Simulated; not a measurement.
# How long does PBE0 take for Re2O2?

Re2O2 has 4 atoms, and is taken here as neutral and with spin multiplicity 1. A run at the PBE0-D4/def2-TZVP level (142 basis functions) needed 1.2 s, on 4 threads of an Arm Neoverse V2, building on an earlier run. Every run below took under ten seconds.

Neighbour distances: Re–Re 2.24 Å, Re–O 1.66 Å. Single points, computed with an electronic-structure code. Settings: def2-TZVP (142 functions); no search from other starts; core potential; started from an earlier run. Hardware for each run: 4 threads of an Arm Neoverse V2.

| Method | Energy (hartree) | HOMO–LUMO gap (eV) | Wall time |
| --- | --- | --- | --- |
| PBE-D4 | −307.03385 | 0.38 | 1.0 s |
| r²SCAN-D4 | −307.06553 | 0.72 | 2.1 s |
| PBE0-D4 | −306.85350 | 2.29 | 1.2 s |

No ratio to PBE-D4 is drawn for r²SCAN-D4 or PBE0-D4, because of a start from an earlier run.

The PBE0-D4 run was launched with `dft run in.yaml --threads 4 --pin off --events-out ev --progress --plain --max-ram 3916MiB`.

Times are wall-clock times, each measured once on a host shared with other jobs, which makes it rough. The program was a development build of December 2026, and later builds may differ in speed. Results belong to these settings; their convergence is not shown here.
